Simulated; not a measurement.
# Timings for C10H21CuS: PBE, RPA@PBE and more

C10H21CuS (SMILES CCCCCCCCCC[S][Cu]) has 33 atoms, and is taken here as neutral and with spin multiplicity 1. A run at the RPA@PBE/def2-SVP level (294 basis functions) finished in 43 s, on 4 threads of an Arm Neoverse N1, building on an earlier run. Every run below took under five minutes.

Neighbour distances: Cu–S 2.11 Å, C–S 1.84 Å, C–C 1.52 to 1.53 Å, C–H 1.10 to 1.11 Å. Single points, computed with an electronic-structure code. Settings: no search from other starts. Each one ran with 4 threads of an Arm Neoverse N1.

| Method | Basis | Energy (hartree) | Correlation energy (hartree) | HOMO–LUMO gap (eV) | Wall time | Notes |
| --- | --- | --- | --- | --- | --- | --- |
| PBE-D4 | def2-SVP (294 functions) | −2430.84221 | – | 1.46 | 12 s | started from an earlier run |
| r²SCAN-D4 | def2-TZVP (518 functions) | −2432.31961 | – | 1.88 | 46 s | started from an earlier run |
| HF | 6-31G (172 functions) | −2426.86404 | – | 8.25 | 7.5 s |  |
| B3LYP-D4 | 6-31G (172 functions) | −2432.08838 | – | 2.80 | 12 s |  |
| PBE0-D4 | def2-SVP (294 functions) | −2430.96528 | – | 3.50 | 40 s | started from an earlier run |
| PBE-QIDH | 6-31G* (234 functions) | −2430.63147 | – | – | 95 s | 20 frozen orbitals; also forces |
| MP2 | def2-SVP (294 functions) | −2428.63550 | −1.87767 | – | 28 s | 24 frozen orbitals; started from an earlier run |
| RPA@PBE | def2-SVP (294 functions) | −2429.65910 | −3.00900 | – | 43 s | 24 frozen orbitals; started from an earlier run |

On like hardware and at like settings, B3LYP-D4/6-31G took about 1.6 times as long as HF/6-31G. No ratio to HF/6-31G is drawn for the other higher levels, since the runs differ in settings.

The RPA@PBE/def2-SVP run was launched with `dft run in.yaml --threads 4 --pin off --events-out ev --progress --plain --max-ram 6963MiB`.

Each time is the wall time of a single run on a shared host, where other jobs can slow it. The program was a development build of December 2026, and later builds may differ in speed. The results hold for the settings shown, and need not be converged.
